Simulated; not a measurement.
# CH2BO2 at 4 levels of theory: results, times and hardware

CH2BO2 (SMILES [O-]B1CO1) has 6 atoms, and is taken here with a charge of −1 and with spin multiplicity 1. A run at the CCSD(T)/def2-SVPD level (102 basis functions) took 18 s, on 1 thread of an Intel Xeon at 2.5 GHz (Skylake/Cascade Lake). Every run below took under a minute.

Neighbour distances: C–O 1.52 Å, B–O 1.29 to 1.43 Å, B–C 1.59 Å, C–H 1.11 Å. Single points, computed with an electronic-structure code. Each one ran with 1 thread of an Intel Xeon at 2.5 GHz (Skylake/Cascade Lake).
- PBE0 (def2-TZVPD, 172 functions; also forces): 6.6 s; energy −214.52973 hartree, HOMO–LUMO gap 4.75 eV
- MP2 (def2-TZVPPD, 188 functions; 4 frozen orbitals): 9.6 s; energy −214.32975 hartree, correlation energy −0.75539 hartree
- CCSD(T) (def2-SVPD, 102 functions; 4 frozen orbitals): 18 s; energy −213.99916 hartree, correlation energy −0.66609 hartree

No ratio to PBE0/def2-TZVPD is drawn for MP2/def2-TZVPPD or CCSD(T)/def2-SVPD, since the runs differ in settings.

Another geometry was used too. Neighbour distances: C–O 1.47 Å, B–O 1.26 to 1.40 Å, B–C 1.56 Å, C–H 1.10 Å. Single point, computed with an electronic-structure code. Settings: def2-SVPD (102 functions); no search from other starts. r²SCAN-D4 took 3.3 s on 1 thread of an Intel Xeon at 2.5 GHz (Skylake/Cascade Lake). Result: energy −214.42166 hartree.

The CCSD(T)/def2-SVPD run was launched with `dft run input.yaml --threads 1 --pin off --max-ram 2610MiB --events-out events.jsonl --progress --plain --runs-dir runs`.

Each time is the wall time of a single run on a host shared with other jobs, which makes it rough. The times of the program are those of a development build of December 2026. Unless noted, its times include a search for a lower state from other starts. The results hold for the settings shown, and need not be converged.
